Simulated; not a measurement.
# The cost of calculations on Li2HgSnS4

The system is a crystal of composition Li2HgSnS4. A relaxation of cell and atoms at the r²SCAN+rVV10 level (8 atoms, 6×6×6 k mesh) took 79 s, on 4 threads of an Arm Neoverse V1.

Starting cell: 8 atoms, space group I-4, edges of 6.893 Å, angles of 131.5°, 131.5° and 71.1°, 22.50 Å³ per atom. Relaxation of cell and atoms, run with an electronic-structure code. Further output: fields on a grid. Settings: plane waves to 500 eV with PAW; a 6×6×6 k mesh; no spin polarisation. r²SCAN+rVV10 took 79 s on 4 threads of an Arm Neoverse V1. Result: relaxed volume 22.56 Å³/atom, gap 2.15 eV.

Starting cell: 8 atoms, space group P1, edges of 6.883, 6.857 and 6.848 Å, angles of 130.8°, 131.5° and 72°, 22.36 Å³ per atom. Relaxation of cell and atoms, run with an electronic-structure code. Further output: fields on a grid. Settings: plane waves to 420 eV with PAW; a 4×4×4 k mesh; no spin polarisation. PBEsol took 43 s on 4 threads of an Arm Neoverse V1. Result: relaxed volume 22.50 Å³/atom, gap 1.71 eV.

The r²SCAN+rVV10 run was launched with `dft run input.yaml --threads 4 --pin off --max-ram 4608MiB --backend cpu --events-out ev --progress --plain --runs-dir out`.

Times are wall-clock times, each measured once on a host shared with other jobs, which makes it rough. The program was a development build of December 2026, and later builds may differ in speed. Gaps are read on the k mesh, which can miss the band edges. The results hold for the settings shown, and need not be converged.
